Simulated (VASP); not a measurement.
# Timings for SnO2: PBE, r²SCAN and more

The system is a crystal of composition SnO2. A relaxation of cell and atoms at the r²SCAN level (3 atoms, 9×6×5 k mesh) finished in 78 min in VASP, with 1 MPI rank on an AMD EPYC (Zen 5).

Starting cell: 3 atoms, space group Pmmm, edges of 3.023, 4.965 and 5.977 Å, angles of 90°, 29.90 Å³ per atom. Relaxations of cell and atoms, run with VASP 6.6.1. Settings: plane waves to 600 eV with PAW (O, Sn_d); a 9×6×5 k mesh; no spin polarisation.

| Method | Relaxed volume (Å³/atom) | Gap (eV) | Wall time | Hardware |
| --- | --- | --- | --- | --- |
| LDA | 31.69 | 1.23 | 14 min | 1 MPI rank, Intel Xeon 6975P-C (Granite Rapids) |
| PBE | 37.49 | 1.65 | 14 min | 1 MPI rank, Intel Xeon 6975P-C (Granite Rapids) |
| r²SCAN | 35.97 | 1.99 | 78 min | 1 MPI rank, AMD EPYC (Zen 5) |

No ratio to PBE is drawn for r²SCAN, since the runs differ in hardware. The cell relaxes to 35.97 Å³ per atom with r²SCAN, against 37.49 with PBE. The time of r²SCAN includes a first step with PBE, which took 43 s. A busy host probably lengthened the run of PBE.

Each step of the r²SCAN run was launched with `mpirun -np 1 vasp_std > vasp.out`.

Times are wall-clock times, each measured once on a host shared with other jobs, which makes it rough. Gaps are read on the k mesh, which can miss the band edges. The results hold for the settings shown, and need not be converged.
